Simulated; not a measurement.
# The cost of calculations on Sn24HSe24

The system is a supercell of composition Sn24HSe24 with a charge of −1 per cell. A run at the HSE06 level (49 atoms, 1×1×1 shifted k mesh) took 50 s, on one NVIDIA H100 GPU and 2 threads of an AMD EPYC 7R13 (Zen 3).

Cell: 49 atoms, edges of 11.812, 12.624 and 9.117 Å, angles of 90°, 27.74 Å³ per atom. Single points with forces, run with an electronic-structure code. Settings: no spin polarisation. Each one ran with one NVIDIA H100 GPU and 2 threads of an AMD EPYC 7R13 (Zen 3).

| Method | Basis | k mesh | Gap (eV) | Largest force (eV/Å) | Wall time |
| --- | --- | --- | --- | --- | --- |
| PBE | PAW (an earlier set), 420 eV | 2×2×2 shifted | 1.30 | 0.113 | 4.7 s |
| r²SCAN | PAW (an earlier set), 500 eV | 1×1×1 shifted | 1.61 | 0.303 | 4.1 s |
| HSE06 | PAW (an earlier set), 420 eV | 1×1×1 shifted | – | 0.277 | 50 s |

No ratio to PBE is drawn for r²SCAN or HSE06, since the runs differ in settings. At one k point in this cell, the results of HSE06 may be off.

Times are wall-clock times, each measured once on a host shared with other jobs, which makes it rough. Other jobs may have used the GPU too. The program was a development build of December 2026, and later builds may differ in speed. Gaps lie between the cell's highest filled and lowest empty level on the k mesh. Results belong to these settings; their convergence is not shown here.
